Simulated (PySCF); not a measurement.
# What TPSSh and B3LYP cost for C2H7NSi

C2H7NSi (SMILES CC[N+]=[SiH2]) has 11 atoms, and is taken here with a charge of +1 and with spin multiplicity 2. A run at the B3LYP-D3(BJ)/def2-TZVP level (172 basis functions) finished in 49 s in PySCF, on 1 thread of an Intel Xeon at 2.5 GHz. Every run below took under five minutes.

Neighbour distances include: Si–N 1.62 Å, C–N 1.37 Å, C–C 1.51 Å, Si–H 1.45 Å. Single points, computed with PySCF 2.14.0 (with in-house routines). Settings: def2-TZVP (172 functions); unrestricted; density fitting. Each run used 1 thread of an Intel Xeon at 2.5 GHz.

| Method | Energy (hartree) | Wall time |
| --- | --- | --- |
| B3LYP-D3(BJ) | −424.42485 | 49 s |
| TPSSh | −424.41637 | 84 s |

No cost ratio is given, since the runs differ in settings.

Times are wall-clock times, each measured once on a shared host, where other jobs can slow it. The results hold for the settings shown, and need not be converged.
